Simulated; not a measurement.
# Cd47S48 at 2 levels of theory: results, times and hardware

The system is a supercell of composition Cd47S48 with a charge of −1 per cell. A run at the HSE06 level (95 atoms, 1×1×1 shifted k mesh) took 3.4 min, on one NVIDIA GB200 GPU and 8 threads of an Arm Neoverse V2. Every run below took under five minutes.

Cell: 95 atoms, edges of 12.371, 14.284 and 13.421 Å, angles of 90°, 24.96 Å³ per atom. Single points with forces, populations and analysis of states, run with an electronic-structure code. Settings: a 1×1×1 shifted k mesh; spin-polarised; symmetry off. Hardware for each run: one NVIDIA GB200 GPU and 8 threads of an Arm Neoverse V2.

| Method | Basis | Gap (eV) | Largest force (eV/Å) | Net moment (μB) | Wall time |
| --- | --- | --- | --- | --- | --- |
| r²SCAN | PAW, 500 eV | 0.05 | 0.103 | 1.00 | 15 s |
| HSE06 | PAW, 420 eV | – | 0.272 | – | 3.4 min |

No ratio is drawn from the two times, since the runs differ in settings. At one k point in this cell, the results of HSE06 may be off.

The HSE06 run was launched with `dft run in.yaml --threads 8 --pin off --max-ram 118750MiB --runs-dir r --events-out ev --progress --plain --backend cuda --devices 0, --max-vram 170GiB`.

Times are wall-clock times, each measured once on a shared host, where other jobs can slow it. Other jobs may have used the GPU too. The program was a development build of December 2026, and later builds may differ in speed. With spin, its times can include a search for a lower state. Gaps lie between the cell's highest filled and lowest empty level on the k mesh. Results belong to these settings; their convergence is not shown here.
